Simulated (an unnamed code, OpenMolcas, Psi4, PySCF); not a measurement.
# How long does B97-2 take for CHF3O3S?

CHF3O3S (SMILES O=S(=O)(O)C(F)(F)F) has 9 atoms, and is taken here as neutral and with spin multiplicity 1. An NMR calculation at the B97-2/pcSseg-2 level (309 basis functions) finished in 41 s in PySCF, on 1 thread of an Arm Neoverse V1.

Neighbour distances: S–O 1.44 to 1.63 Å, C–S 1.87 Å, C–F 1.32 to 1.33 Å, O–H 0.97 Å. Single points, run with the unnamed code. Settings: def2-SVP (121 functions). Each run used 8 threads of an Arm Neoverse V2.

| Method | Energy (hartree) | Correlation energy (hartree) | Notes |
| --- | --- | --- | --- |
| BLYP | −961.39245 | – |  |
| PBE | −960.75846 | – |  |
| r²SCAN | −961.19158 | – |  |
| HF | −958.18501 | – |  |
| B3LYP | −961.45852 | – |  |
| PBE0-D4 | −960.77395 | – |  |
| ωB97M-V | −961.29681 | – |  |
| B2PLYP | −960.86631 | – | 12 frozen orbitals |
| MP2 | −959.57036 | −1.38535 | 12 frozen orbitals |
| RPA@PBE | −960.10745 | −2.01686 | 12 frozen orbitals |
| CCSD(T) | −959.61800 | −1.43299 | 12 frozen orbitals |

MP2 gives 97 % of the correlation energy of CCSD(T).

Another geometry was used too. Neighbour distances: S–O 1.41 to 1.58 Å, C–S 1.85 Å, C–F 1.32 to 1.33 Å, O–H 0.97 Å. Single points, run with Psi4 1.11. Settings: 6-31G* (118 functions).

| Method | Energy (hartree) | Correlation energy (hartree) | HOMO–LUMO gap (eV) | Dipole (D) | Hardware | Notes |
| --- | --- | --- | --- | --- | --- | --- |
| SVWN5 | −956.83208 | – | 7.76 | 2.94 | 1 thread, Intel Xeon 6975P-C (Granite Rapids) | also forces |
| r²SCAN | −961.72576 | – | 8.71 | 2.95 | 1 thread, Intel Xeon 6975P-C (Granite Rapids) | also forces |
| HF | −958.76047 | – | 18.59 | 3.20 | 1 thread, Intel Xeon Platinum 8175M (Skylake) | also forces |
| PBE0 | −961.30011 | – | 10.57 | 2.96 | 1 thread, Intel Xeon 6975P-C (Granite Rapids) | also forces |
| B2PLYP | −961.38835 | – | – | – | 1 thread, Intel Xeon Platinum 8175M (Skylake) | 12 frozen orbitals; density fitting for correlation |
| MP2 | −960.06271 | −1.30223 | – | – | 1 thread, Intel Xeon Platinum 8175M (Skylake) | 12 frozen orbitals |
| MP3 | −960.04903 | −1.28856 | – | – | 1 thread, AMD EPYC 9R45 (Zen 5) | 12 frozen orbitals |
| CCSD | −960.07148 | −1.31100 | – | – | 1 thread, AMD EPYC 9R45 (Zen 5) | 12 frozen orbitals |

MP2 gives 99 % of the correlation energy of CCSD.

The geometry is the same as just above. Single points, computed with OpenMolcas 26.06. Settings: 6-31G* (118 functions). Hardware for each run: 1 thread of an AMD EPYC 9R45 (Zen 5).

| Method | Energy (hartree) | Correlation energy (hartree) | HOMO–LUMO gap (eV) | Dipole (D) | Notes |
| --- | --- | --- | --- | --- | --- |
| PBE | −961.27456 | – | 7.76 | 2.88 | also forces |
| r²SCAN | −961.72571 | – | 8.71 | 2.95 | also forces |
| HF | −958.76047 | – | 18.59 | 3.20 | also forces |
| B3LYP | −961.98403 | – | 9.86 | 2.95 | also forces |
| B2PLYP | −961.38788 | – | – | – | 12 frozen orbitals |
| MP2 | −960.06271 | −1.30223 | – | – | 12 frozen orbitals |

Neighbour distances: S–O 1.41 to 1.58 Å, C–S 1.85 Å, C–F 1.32 to 1.33 Å, O–H 0.97 Å. NMR calculations, computed with PySCF 2.14.0 (with in-house routines). Settings: pcSseg-2 (309 functions); density fitting. Hardware for each run: 1 thread of an Arm Neoverse V1.

| Method | Mean C shielding (ppm) | Mean H shielding (ppm) | HOMO–LUMO gap (eV) | Wall time |
| --- | --- | --- | --- | --- |
| KT3 | 53.5 | 26.43 | 7.28 | 60 s |
| B97-2 | 55.2 | 26.36 | 9.60 | 41 s |

With matching settings and hardware, B97-2 took about 0.68 times as long as KT3. A ratio under one can come from fewer iterations or a quieter host.

The MP2/6-31G* (OpenMolcas) run was launched with `pymolcas test.input > test.log`.

Times are wall-clock times, each measured once on a shared host, where other jobs can slow it. The unnamed code was a development build of December 2026. Results belong to these settings; their convergence is not shown here.
